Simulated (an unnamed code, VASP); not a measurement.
# How long does r²SCAN take for BaHI?

The system is a crystal of composition BaHI. A relaxation of cell and atoms at the r²SCAN+rVV10 level (6 atoms, 6×4×4 k mesh) finished in 86 s in the unnamed code, on 2 threads of an Intel Xeon 6975P-C (Granite Rapids).

Starting cell: 6 atoms, space group Pmmn, edges of 4.694, 5.875 and 7.166 Å, angles of 90°, 32.93 Å³ per atom. Relaxation of cell and atoms, computed with the unnamed code. Settings: plane waves to 500 eV with PAW; a 6×4×4 k mesh; no spin polarisation. r²SCAN+rVV10 took 86 s on 2 threads of an Intel Xeon 6975P-C (Granite Rapids). Result: relaxed volume 34.22 Å³/atom, gap 3.23 eV.

The cell is the same as at the start above. Single point with forces and stress, run with VASP 6.6.1. Settings: plane waves to 500 eV with PAW (Ba_sv, H, I); a 6×6×2 k mesh; no spin polarisation; PBEsol, with 1 MPI rank on an Intel Xeon. Result: gap 2.71 eV, pressure 0.3 GPa, largest force 0.041 eV/Å.

The r²SCAN+rVV10 run was launched with `dft run input.yaml --threads 2 --pin off --max-ram 2211MiB --backend cpu --events-out ev --progress --plain --runs-dir out`.

Times are wall-clock times, each measured once on a shared host, where other jobs can slow it. The unnamed code was a development build of December 2026, and later builds may differ in speed. Gaps are read on the k mesh, which can miss the band edges. The results hold for the settings shown, and need not be converged.
